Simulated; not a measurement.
# How long does r²SCAN take for GaSiN2H7O?

GaSiN2H7O (SMILES [H][O+]=[NH+][SiH3].[NH2+]=[Ga-3]) has 12 atoms, and is taken here as neutral and with spin multiplicity 1. A run at the r²SCAN-D4/def2-SVP level (127 basis functions) took 3.3 s, on 2 threads of an Arm Neoverse V2.

Neighbour distances include: Ga–N 1.96 Å, Si–N 1.73 Å, N–O 1.45 Å, Si–H 1.46 to 1.47 Å. No bond of normal length joins GaNH2 and SiNH5O, which come within 1.87 Å. Single points, computed with an electronic-structure code. Hardware for each run: 2 threads of an Arm Neoverse V2.

| Method | Basis | Energy (hartree) | HOMO–LUMO gap (eV) | Wall time | Notes |
| --- | --- | --- | --- | --- | --- |
| r²SCAN-D4 | def2-SVP (127 functions) | −2402.62156 | 3.66 | 3.3 s | no search from other starts |
| HF | STO-3G (49 functions) | −2371.78925 | – | 1.1 s |  |

No cost ratio is given, since the runs differ in settings.

The r²SCAN-D4/def2-SVP run was launched with `dft run input.yaml --threads 2 --pin off --max-ram 6090MiB --events-out events.jsonl --progress --plain --runs-dir runs`.

Times are wall-clock times, each measured once on a host shared with other jobs, which makes it rough. The program was a development build of December 2026, and later builds may differ in speed. Unless noted, its times include a search for a lower state from other starts. The results hold for the settings shown, and need not be converged.
